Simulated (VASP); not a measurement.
What PBE and r²SCAN cost for W3Se

The system is a crystal of composition W3Se. A relaxation of cell and atoms at the r²SCAN level (4 atoms, 4×4×4 k mesh) needed 2.8 min in VASP, with 1 MPI rank on an Intel Xeon 6975P-C (Granite Rapids).

Starting cell: 4 atoms, space group Pm-3m, edges of 4.170 Å, angles of 90°, 18.12 Å³ per atom. Relaxations of cell and atoms, computed with VASP 6.6.1. Settings: a 4×4×4 k mesh; no spin polarisation.

Method  Basis                   Relaxed volume (Å³/atom)  Gap (eV)  Wall time  Hardware
PBE     PAW (Se, W_sv), 500 eV  16.59                     none      62 s       1 MPI rank, Intel Xeon Platinum 8481C (Sapphire Rapids)
r²SCAN  PAW (Se, W_sv), 600 eV  16.25                     none      2.8 min    1 MPI rank, Intel Xeon 6975P-C (Granite Rapids)

No ratio is drawn from the two times, since the runs differ in hardware and settings. The time of r²SCAN includes a first step with PBE, which took 12 s.

Each step of the r²SCAN run was launched with:
    mpirun -np 1 vasp_std > vasp.out

Each time is the wall time of a single run on a shared host, where other jobs can slow it. Results belong to these settings; their convergence is not shown here.
